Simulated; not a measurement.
# NaLiCl: results and run times by method

NaLiCl has 3 atoms, and is taken here as neutral and with spin multiplicity 2. A run at the PBE0-D4/def2-SVPD level (57 basis functions) finished in 7.5 s, on 1 thread of an Intel Xeon Platinum 8375C (Ice Lake).

No bond of normal length joins Li, Cl and Na, which come within 3.49 Å. Single point with forces, run with an electronic-structure code. Settings: def2-SVPD (57 functions); unrestricted. PBE0-D4 took 7.5 s on 1 thread of an Intel Xeon Platinum 8375C (Ice Lake). Result: energy −629.54361 hartree, dipole 3.84 D.

Another geometry was used too. No bond of normal length joins Na, Cl and Li, which come within 3.93 Å. Single point with forces, run with an electronic-structure code. Settings: def2-TZVPD (98 functions); unrestricted. HF took 7.4 s on 1 thread of an Intel Xeon Platinum 8488C (Sapphire Rapids). Result: energy −628.79931 hartree, dipole 19.85 D.

The PBE0-D4/def2-SVPD run was launched with `dft run input.yaml --threads 1 --pin off --max-ram 2560MiB --backend cpu --events-out ev --progress --plain --runs-dir out`.

Times are wall-clock times, each measured once on a shared host, where other jobs can slow it. The times of the program are those of a development build of December 2026. Unless noted, its times include a search for a lower state from other starts. Results belong to these settings; their convergence is not shown here.
